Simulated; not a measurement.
# What r²SCAN and CCSD(T) cost for CH3AlMgN

CH3AlMgN (SMILES C[N]1[Mg][Al]1) has 7 atoms, and is taken here as neutral and with spin multiplicity 2. A run at the CCSD(T)/def2-SVP level (79 basis functions) needed 38 s, on 1 thread of an Arm Neoverse N1. Every run below took under five minutes.

Neighbour distances include: Mg–Al 2.99 Å, Al–N 1.77 Å, Mg–N 2.01 Å, C–N 1.45 Å. Single points, run with an electronic-structure code. Settings: unrestricted. Each one ran with 1 thread of an Arm Neoverse N1.
- PBE0 (def2-TZVPD, 179 functions; also forces): 29 s; energy −536.86667 hartree, dipole 1.71 D
- MP2 (def2-TZVPP, 178 functions; 8 frozen orbitals): 68 s; energy −536.25609 hartree, correlation energy −0.63006 hartree
- CCSD(T) (def2-SVP, 79 functions; 8 frozen orbitals): 38 s; energy −535.79742 hartree, correlation energy −0.43310 hartree

No ratio to PBE0/def2-TZVPD is drawn for MP2/def2-TZVPP or CCSD(T)/def2-SVP, since the runs differ in settings.

Another geometry was used too. Neighbour distances include: Mg–Al 2.69 Å, Al–N 1.75 Å, Mg–N 2.07 Å, C–N 1.45 Å. Single point, computed with an electronic-structure code. Settings: def2-SVP (79 functions); unrestricted; no search from other starts. r²SCAN-D4 took 11 s on 1 thread of an Arm Neoverse N1. Result: energy −536.82572 hartree.

The CCSD(T)/def2-SVP run was launched with `dft run input.yaml --threads 1 --pin off --max-ram 2610MiB --events-out events.jsonl --progress --plain --runs-dir runs`.

Times are wall-clock times, each measured once on a host shared with other jobs, which makes it rough. The program was a development build of December 2026, and later builds may differ in speed. Unless noted, its times include a search for a lower state from other starts. The results hold for the settings shown, and need not be converged.
